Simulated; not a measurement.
# The cost of calculations on SiNH3OCl2F

SiNH3OCl2F (SMILES O[NH2+][Si](F)(Cl)Cl) has 9 atoms, and is taken here with a charge of +1 and with spin multiplicity 1. A run at the CCSD(T)/def2-SVP level (111 basis functions) took 7.8 s, on 2 threads of an Intel Xeon 6975P-C (Granite Rapids). Every run below took under ten seconds.

Neighbour distances include: Si–Cl 1.99 to 2.00 Å, Si–F 1.60 Å, Si–N 1.91 Å, N–O 1.41 Å. Single points, run with an electronic-structure code. Hardware for each run: 2 threads of an Intel Xeon 6975P-C (Granite Rapids).

| Method | Basis | Energy (hartree) | Correlation energy (hartree) | Wall time | Notes |
| --- | --- | --- | --- | --- | --- |
| MP2 | def2-TZVPP (261 functions) | −1439.63591 | −1.18447 | 5.1 s | 18 frozen orbitals |
| CCSD(T) | def2-SVP (111 functions) | −1438.68947 | −0.96352 | 7.8 s | 18 frozen orbitals |

No ratio is drawn from the two times, since the runs differ in settings.

Another geometry was used too. Neighbour distances include: Si–Cl 1.94 to 1.95 Å, Si–F 1.60 Å, Si–N 1.99 Å, N–O 1.40 Å. Single point, run with an electronic-structure code. Settings: def2-SVP (111 functions); no search from other starts. r²SCAN-D4 took 1.2 s on 2 threads of an Intel Xeon 6975P-C (Granite Rapids). Result: energy −1440.60978 hartree, HOMO–LUMO gap 6.95 eV.

The CCSD(T)/def2-SVP run was launched with `dft run input.yaml --threads 2 --pin off --max-ram 4350MiB --events-out events.jsonl --progress --plain --runs-dir runs`.

Times are wall-clock times, each measured once on a host shared with other jobs, which makes it rough. The program was a development build of December 2026, and later builds may differ in speed. Unless noted, its times include a search for a lower state from other starts. The results hold for the settings shown, and need not be converged.
